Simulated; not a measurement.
# Zr3O5: results and run times by method

Zr3O5 has 8 atoms, and is taken here with a charge of +1 and with spin multiplicity 2. A run at the PBE0-D4/def2-TZVP level (275 basis functions) took 30 s, on 4 threads of an Intel Xeon at 2.5 GHz. Every run below took under a minute.

Neighbour distances: Zr–Zr 3.09 to 3.26 Å, Zr–O 1.76 to 2.10 Å. Single points, computed with an electronic-structure code. Settings: def2-TZVP (275 functions); unrestricted; no search from other starts; core potential. Hardware for each run: 4 threads of an Intel Xeon at 2.5 GHz.

| Method | Energy (hartree) | Wall time | Notes |
| --- | --- | --- | --- |
| PBE-D4 | −517.29839 | 14 s | started from an earlier run |
| r²SCAN-D4 | −517.51077 | 28 s | started from an earlier run |
| PBE0-D4 | −517.16299 | 30 s |  |

No ratio to PBE-D4 is drawn for r²SCAN-D4 or PBE0-D4, because of different settings or a start from an earlier run.

The PBE0-D4 run was launched with `dft run in.yaml --threads 4 --pin off --events-out ev --progress --plain --max-ram 8704MiB`.

Times are wall-clock times, each measured once on a host shared with other jobs, which makes it rough. The times of the program are those of a development build of December 2026. Results belong to these settings; their convergence is not shown here.
